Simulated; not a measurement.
# Timings for C6H6O: HF and r²SCAN

C6H6O (SMILES C=C1C=COC=C1) has 13 atoms, and is taken here as neutral and with spin multiplicity 1. A run at the r²SCAN-D4/def2-SVP level (128 basis functions) took 4.2 s, on 2 threads of an Intel Xeon at 2.5 GHz (Skylake/Cascade Lake).

Neighbour distances: C–O 1.36 Å, C–C 1.33 to 1.46 Å, C–H 1.08 Å. Single points, run with an electronic-structure code. Each one ran with 2 threads of an Intel Xeon at 2.5 GHz (Skylake/Cascade Lake).
- r²SCAN-D4 (def2-SVP, 128 functions; no search from other starts): 4.2 s; energy −307.01731 hartree
- HF (STO-3G, 41 functions): 0.81 s; energy −301.68017 hartree

No cost ratio is given, since the runs differ in settings.

The r²SCAN-D4/def2-SVP run was launched with `dft run input.yaml --threads 2 --pin off --max-ram 4350MiB --events-out events.jsonl --progress --plain --runs-dir runs`.

Each time is the wall time of a single run on a shared host, where other jobs can slow it. The times of the program are those of a development build of December 2026. Unless noted, its times include a search for a lower state from other starts. Results belong to these settings; their convergence is not shown here.
